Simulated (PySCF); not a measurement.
The cost of calculations on CH6O3Si2

CH6O3Si2 (SMILES O[SiH]1CO[SiH2]O1) has 12 atoms, and is taken here as neutral and with spin multiplicity 1. A run at the CAM-B3LYP/def2-TZVP level (234 basis functions) finished in 13 s in PySCF, on 1 thread of an AMD EPYC 7B13 (Zen 3).

Neighbour distances include: Si–O 1.62 to 1.65 Å, Si–C 1.92 Å, C–O 1.42 Å, Si–H 1.45 Å. Single points, run with PySCF 2.14.0 (with in-house routines). Settings: density fitting. Each one ran with 1 thread of an AMD EPYC 7B13 (Zen 3).

Method     Basis                      Energy (hartree)  HOMO–LUMO gap (eV)  Dipole (D)  Wall time  Notes
r²SCAN     6-311G** (160 functions)   −846.43225        6.86                1.09        9.0 s      continuum solvent, chloroform
CAM-B3LYP  def2-TZVP (234 functions)  −846.60826        10.62               0.85        13 s

No cost ratio is given, since the runs differ in settings.

Times are wall-clock times, each measured once on a shared host, where other jobs can slow it. The results hold for the settings shown, and need not be converged.
